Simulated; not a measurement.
# Timings for SiH3O3: HF and r²SCAN

SiH3O3 (SMILES O.[O][Si]O) has 7 atoms, and is taken here as neutral and with spin multiplicity 2. A run at the r²SCAN-D4/def2-SVP level (75 basis functions) needed 5.1 s, on 1 thread of an Intel Xeon at 2.5 GHz (Skylake/Cascade Lake). Every run below took under ten seconds.

Neighbour distances: Si–O 1.51 to 1.62 Å, O–H 0.95 to 0.97 Å. No bond of normal length joins SiHO2 and H2O, which come within 2.04 Å. Single points, run with an electronic-structure code. Settings: unrestricted. Each one ran with 1 thread of an Intel Xeon at 2.5 GHz (Skylake/Cascade Lake).

| Method | Basis | Energy (hartree) | Wall time | Notes |
| --- | --- | --- | --- | --- |
| r²SCAN-D4 | def2-SVP (75 functions) | −516.56239 | 5.1 s | no search from other starts |
| HF | STO-3G (27 functions) | −508.75610 | 1.2 s |  |

No cost ratio is given, since the runs differ in settings.

The r²SCAN-D4/def2-SVP run was launched with `dft run input.yaml --threads 1 --pin off --max-ram 2610MiB --events-out events.jsonl --progress --plain --runs-dir runs`.

Each time is the wall time of a single run on a shared host, where other jobs can slow it. The times of the program are those of a development build of December 2026. Unless noted, its times include a search for a lower state from other starts. The results hold for the settings shown, and need not be converged.
